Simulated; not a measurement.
What B3LYP and RPA@HF cost for C2H6ClGaO

C2H6ClGaO has 11 atoms, and is taken here with a charge of +1 and with spin multiplicity 2. A run at the RPA@HF/cc-pVTZ-DK level (251 basis functions) took 60 s, on 4 threads of an Intel Xeon Platinum 8488C (Sapphire Rapids). Every run below took under five minutes.

Neighbour distances include: Ga–Cl 2.66 Å, Ga–O 1.83 Å, C–Cl 1.81 Å, C–O 1.38 Å. Single points, computed with an electronic-structure code. Settings: unrestricted. Each one ran with 4 threads of an Intel Xeon Platinum 8488C (Sapphire Rapids).

Method        Basis                        Energy (hartree)  Correlation energy (hartree)  Wall time  Notes
B3LYP-D3(BJ)  def2-mTZVPP (155 functions)  −2539.90728       –                             9.5 s      also forces
RPA@HF        cc-pVTZ-DK (251 functions)   −2558.03922       −0.98054                      60 s       22 frozen orbitals

No cost ratio is given, since the runs differ in settings.

The RPA@HF/cc-pVTZ-DK run was launched with:
    dft run in.yaml --threads 4 --pin off --events-out ev --progress --plain --max-ram 10444MiB

Times are wall-clock times, each measured once on a shared host, where other jobs can slow it. The times of the program are those of a development build of December 2026. Unless noted, its times include a search for a lower state from other starts. Results belong to these settings; their convergence is not shown here.
